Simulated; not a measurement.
# How long does HSE06 take for Sn32O64F?

The system is a supercell of composition Sn32O64F with a charge of +1 per cell. A run at the HSE06 level (97 atoms, 1×1×1 k mesh) took 47 s, on one NVIDIA H100 GPU and 4 threads of an AMD EPYC 7R13 (Zen 3), building on an earlier run. Every run below took under a minute.

Cell: 97 atoms, edges of 11.626, 11.626 and 13.654 Å, angles of 54°, 54° and 71.9°, 12.45 Å³ per atom. Single points with forces, run with an electronic-structure code. Settings: a 1×1×1 k mesh; no spin polarisation. Hardware for each run: one NVIDIA H100 GPU and 4 threads of an AMD EPYC 7R13 (Zen 3).
- PBE (plane waves to 420 eV with PAW (an earlier set); started from an earlier run): 2.5 s; gap 0.71 eV, largest force 0.016 eV/Å
- r²SCAN (plane waves to 500 eV with PAW (an earlier set)): 3.5 s; gap 1.02 eV, largest force 0.199 eV/Å
- HSE06 (plane waves to 420 eV with PAW (an earlier set); started from an earlier run; also populations and analysis of states): 47 s; gap 2.28 eV, largest force 0.731 eV/Å

No ratio to PBE is drawn for r²SCAN or HSE06, since the runs differ in settings. The gap is 1.57 eV wider with HSE06 than with PBE.

Times are wall-clock times, each measured once on a host shared with other jobs, which makes it rough. Other jobs may have used the GPU too. The times of the program are those of a development build of December 2026. Gaps lie between the cell's highest filled and lowest empty level on the k mesh. Results belong to these settings; their convergence is not shown here.
